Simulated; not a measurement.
C2H3MgSi: results and run times by method

C2H3MgSi has 7 atoms, and is taken here with a charge of −1 and with spin multiplicity 1. A run at the CCSD(T)/def2-TZVPPD level (208 basis functions) finished in 80 s, on 2 threads of an Intel Xeon Platinum 8259CL (Cascade Lake). Every run below took under five minutes.

Neighbour distances: Mg–Si 2.62 Å, Si–C 1.75 to 1.90 Å, Mg–C 2.07 to 2.16 Å, C–H 1.09 to 1.10 Å. Single points, computed with an electronic-structure code. Settings: def2-TZVPPD (208 functions). Each one ran with 2 threads of an Intel Xeon Platinum 8259CL (Cascade Lake).

Method     Energy (hartree)  Correlation energy (hartree)  HOMO–LUMO gap (eV)  Wall time  Notes
PBE-D4     −567.21445        –                             –                   3.1 s
r²SCAN-D4  −567.48053        –                             –                   5.5 s
B3LYP-D4   −567.63151        –                             –                   4.0 s
PBE0-D4    −567.25469        –                             2.50                3.8 s
ωB97M-V    −567.50053        –                             –                   12 s
CCSD(T)    −566.70076        −0.74984                      –                   80 s       8 frozen orbitals

On like hardware and at like settings, r²SCAN-D4 took about 1.8 times as long as PBE-D4, ωB97M-V about 3.9 times and CCSD(T) about 26 times.

The CCSD(T) run was launched with:
    dft run in.yaml --threads 2 --pin off --events-out ev --progress --plain --max-ram 4352MiB

Times are wall-clock times, each measured once on a shared host, where other jobs can slow it. The times of the program are those of a development build of December 2026. Unless noted, its times include a search for a lower state from other starts. Results belong to these settings; their convergence is not shown here.
